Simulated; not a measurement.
The cost of calculations on Al2P2

Al2P2 has 4 atoms, and is taken here with a charge of −1 and with spin multiplicity 4, which need not be its ground state. A run at the CCSD(T)/def2-TZVPPD level (192 basis functions) needed 91 s, on 2 threads of an AMD EPYC 7R43 (Zen 3), building on an earlier run. Every run below took under five minutes.

Neighbour distances: P–P 2.30 Å, Al–P 2.37 Å. Single points, computed with an electronic-structure code. Settings: unrestricted; no search from other starts; started from an earlier run. Hardware for each run: 2 threads of an AMD EPYC 7R43 (Zen 3).

Method     Basis                        Energy (hartree)  Correlation energy (hartree)  Wall time  Notes
PBE-D4     def2-TZVPD (172 functions)   −1167.06340       –                             11 s
revPBE-D4  def2-TZVPD (172 functions)   −1167.41938       –                             10 s
B97M-V     def2-TZVPD (172 functions)   −1167.32924       –                             29 s
r²SCAN-D4  def2-TZVPD (172 functions)   −1167.52545       –                             23 s
HF         def2-TZVPD (172 functions)   −1165.33931       –                             23 s
B3LYP-D4   def2-TZVPD (172 functions)   −1167.69875       –                             20 s
PBE0-D4    def2-TZVPD (172 functions)   −1167.14695       –                             30 s
ωB97M-V    def2-TZVPD (172 functions)   −1167.53000       –                             1.9 min
B2PLYP     def2-TZVPD (172 functions)   −1167.12936       –                             28 s       20 frozen orbitals
MP2        def2-TZVPD (172 functions)   −1165.74678       −0.40746                      14 s       20 frozen orbitals
RPA@PBE    def2-TZVPD (172 functions)   −1166.01816       −0.74853                      13 s       20 frozen orbitals
CCSD(T)    def2-TZVPPD (192 functions)  −1165.82005       −0.48044                      91 s       20 frozen orbitals

No ratio to PBE-D4/def2-TZVPD is drawn for the higher levels, because of different settings or a start from an earlier run. The highest filled level lies above zero in at least one run, where the extra charge is then held only by the finite basis. The T1 diagnostic reaches 0.060, so coupled cluster is less dependable here than usual.

The CCSD(T)/def2-TZVPPD run was launched with:
    dft run in.yaml --threads 2 --pin off --events-out ev --progress --plain --max-ram 4352MiB

Each time is the wall time of a single run on a host shared with other jobs, which makes it rough. The program was a development build of December 2026, and later builds may differ in speed. Results belong to these settings; their convergence is not shown here.
